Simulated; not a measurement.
How long does r²SCAN take for Pd3Cu?

The system is a crystal of composition Pd3Cu. A relaxation of cell and atoms at the r²SCAN level (4 atoms, 6×6×6 k mesh) needed 40 s, on 1 thread of an Intel Xeon Platinum 8259CL (Cascade Lake).

Starting cell: 4 atoms, space group Pm-3m, edges of 3.949 Å, angles of 90°, 15.40 Å³ per atom. Relaxation of cell and atoms, computed with an electronic-structure code. Settings: plane waves to 500 eV with PAW; a 6×6×6 k mesh; no spin polarisation. r²SCAN took 40 s on 1 thread of an Intel Xeon Platinum 8259CL (Cascade Lake). Result: relaxed volume 14.15 Å³/atom, no gap.

Starting cell: 4 atoms, space group Pm-3m, edges of 3.884 Å, angles of 90°, 14.65 Å³ per atom. Relaxation of cell and atoms, run with an electronic-structure code. Settings: plane waves to 420 eV with PAW; a 12×12×12 k mesh; no spin polarisation. PBE took 44 s on 1 thread of an Arm Neoverse V2. Result: relaxed volume 14.55 Å³/atom, no gap.

The r²SCAN run was launched with:
    dft run input.yaml --threads 1 --pin off --max-ram 2560MiB --backend cpu --events-out ev --progress --plain --runs-dir out

Each time is the wall time of a single run on a host shared with other jobs, which makes it rough. The program was a development build of December 2026, and later builds may differ in speed. Results belong to these settings; their convergence is not shown here.
